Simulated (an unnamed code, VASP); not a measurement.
# NaBaIrH6 at 2 levels of theory: results, times and hardware

The system is a crystal of composition NaBaIrH6. A relaxation of cell and atoms at the r²SCAN level (9 atoms, 6×6×6 k mesh) needed 65 s in the unnamed code, on 1 thread of an Arm Neoverse V1.

Starting cell: 9 atoms, space group F-43m, edges of 5.547 Å, angles of 60°, 13.41 Å³ per atom. Relaxation of cell and atoms, computed with the unnamed code. Settings: plane waves to 500 eV with PAW; a 6×6×6 k mesh; no spin polarisation. r²SCAN took 65 s on 1 thread of an Arm Neoverse V1. Result: relaxed volume 13.14 Å³/atom, gap 3.57 eV.

Cell: 9 atoms, space group F-43m, edges of 5.547 Å, angles of 60°, 13.41 Å³ per atom. Single point with forces and stress, run with VASP 6.6.1. Settings: plane waves to 520 eV with PAW (Ba_sv, H, Ir, Na_pv); a 6×6×6 k mesh; no spin polarisation; PBE. Result: gap 3.16 eV, pressure −0.1 GPa, largest force 0.008 eV/Å.

The r²SCAN run was launched with `dft run input.yaml --threads 1 --pin off --max-ram 2560MiB --backend cpu --events-out ev --progress --plain --runs-dir out`.

Times are wall-clock times, each measured once on a host shared with other jobs, which makes it rough. The times of the unnamed code are those of a development build of December 2026. Gaps are read on the k mesh, which can miss the band edges. The results hold for the settings shown, and need not be converged.
